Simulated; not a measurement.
# Timings for CH2ClMg: PBE, CCSD(T) and more

CH2ClMg has 5 atoms, and is taken here with a charge of +1 and with spin multiplicity 1. A run at the CCSD(T)/def2-TZVPP level (133 basis functions) needed 34 s, on 2 threads of an Arm Neoverse V2.

Neighbour distances: Mg–C 2.11 Å, Cl–H 1.34 Å. No bond of normal length joins CMg and H2Cl, which come within 20.27 Å. Single points, computed with an electronic-structure code. Settings: def2-TZVPP (133 functions). Hardware for each run: 2 threads of an Arm Neoverse V2.
- PBE-D4: 10 s; energy −698.63675 hartree
- r²SCAN-D4: 42 s; energy −698.89809 hartree
- B3LYP-D4: 23 s; energy −699.02391 hartree
- PBE0-D4: 17 s; energy −698.66109 hartree, HOMO–LUMO gap 0.17 eV
- ωB97M-V: 1.7 min; energy −698.90224 hartree
- CCSD(T) (7 frozen orbitals): 34 s; energy −698.14293 hartree, correlation energy −0.61018 hartree

On like hardware and at like settings, r²SCAN-D4 took about 4.1 times as long as PBE-D4, ωB97M-V about 10 times and CCSD(T) about 3.3 times.

The CCSD(T) run was launched with `dft run in.yaml --threads 2 --pin off --events-out ev --progress --plain --max-ram 4352MiB`.

Each time is the wall time of a single run on a shared host, where other jobs can slow it. The program was a development build of December 2026, and later builds may differ in speed. Unless noted, its times include a search for a lower state from other starts. The results hold for the settings shown, and need not be converged.
